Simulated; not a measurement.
# ZnSiNH5O at 2 levels of theory: results, times and hardware

ZnSiNH5O has 9 atoms, and is taken here with a charge of +1 and with spin multiplicity 2. A run at the B2GP-PLYP/def2-TZVPP level (238 basis functions) finished in 24 s, on 4 threads of an Arm Neoverse V1. Every run below took under a minute.

Neighbour distances include: Zn–O 1.76 Å, Zn–N 1.81 Å, Si–O 1.62 Å, Si–H 1.49 Å. Single points, computed with an electronic-structure code. Settings: unrestricted. Each one ran with 4 threads of an Arm Neoverse V1.

| Method | Basis | Energy (hartree) | Wall time | Notes |
| --- | --- | --- | --- | --- |
| ωB97X-V | x2c-TZVPPall (238 functions) | −2218.60443 | 24 s |  |
| B2GP-PLYP | def2-TZVPP (238 functions) | −2201.11056 | 24 s | 12 frozen orbitals |

No ratio is drawn from the two times, since the runs differ in settings.

The B2GP-PLYP/def2-TZVPP run was launched with `dft run in.yaml --threads 4 --pin off --events-out ev --progress --plain --max-ram 10444MiB`.

Each time is the wall time of a single run on a shared host, where other jobs can slow it. The times of the program are those of a development build of December 2026. Unless noted, its times include a search for a lower state from other starts. Results belong to these settings; their convergence is not shown here.
